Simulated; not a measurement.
# Si3H7O at 2 levels of theory: results, times and hardware

Si3H7O (SMILES [SiH][O+]([SiH3])[SiH3]) has 11 atoms, and is taken here with a charge of +1 and with spin multiplicity 1. A run at the r²SCAN-D4/def2-SVP level (103 basis functions) took 2.3 s, on 2 threads of an Arm Neoverse V2.

Neighbour distances: Si–O 1.75 to 1.80 Å, Si–H 1.45 to 1.48 Å. Single points, run with an electronic-structure code. Each run used 2 threads of an Arm Neoverse V2.

| Method | Basis | Energy (hartree) | HOMO–LUMO gap (eV) | Wall time | Notes |
| --- | --- | --- | --- | --- | --- |
| r²SCAN-D4 | def2-SVP (103 functions) | −947.17737 | 2.41 | 2.3 s | no search from other starts |
| HF | STO-3G (39 functions) | −934.62028 | – | 0.16 s |  |

No cost ratio is given, since the runs differ in settings.

The r²SCAN-D4/def2-SVP run was launched with `dft run input.yaml --threads 2 --pin off --max-ram 4350MiB --events-out events.jsonl --progress --plain --runs-dir runs`.

Times are wall-clock times, each measured once on a shared host, where other jobs can slow it. The times of the program are those of a development build of December 2026. Unless noted, its times include a search for a lower state from other starts. The results hold for the settings shown, and need not be converged.
